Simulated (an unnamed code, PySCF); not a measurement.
Timings for C4H7: r²SCAN and more

C4H7 (SMILES CC1[CH]C1) has 11 atoms, and is taken here as neutral and with spin multiplicity 2.

Neighbour distances: C–C 1.46 to 1.52 Å, C–H 1.07 to 1.09 Å. Single points, run with the unnamed code. Settings: unrestricted. Each one ran with 2 threads of an AMD EPYC (Zen 3).

Method     Basis                    Energy (hartree)  Wall time  Notes
r²SCAN-D4  def2-SVP (91 functions)  −156.31901        7.2 s      no search from other starts
HF         STO-3G (27 functions)    −153.59552        0.92 s

No ratio is drawn from the two times, since the runs differ in settings.

Another geometry was used too. Neighbour distances: C–C 1.46 to 1.53 Å, C–H 1.09 to 1.10 Å. Single point, computed with PySCF 2.14.0 (with in-house routines). Settings: def2-TZVP (166 functions); unrestricted; density fitting. M06-2X result: energy −156.50606 hartree, dipole 0.68 D.

The r²SCAN-D4/def2-SVP run was launched with:
    dft run input.yaml --threads 2 --pin off --max-ram 4350MiB --events-out events.jsonl --progress --plain --runs-dir runs

Each time is the wall time of a single run on a host shared with other jobs, which makes it rough. The unnamed code was a development build of December 2026, and later builds may differ in speed. Unless noted, its times include a search for a lower state from other starts. The results hold for the settings shown, and need not be converged.
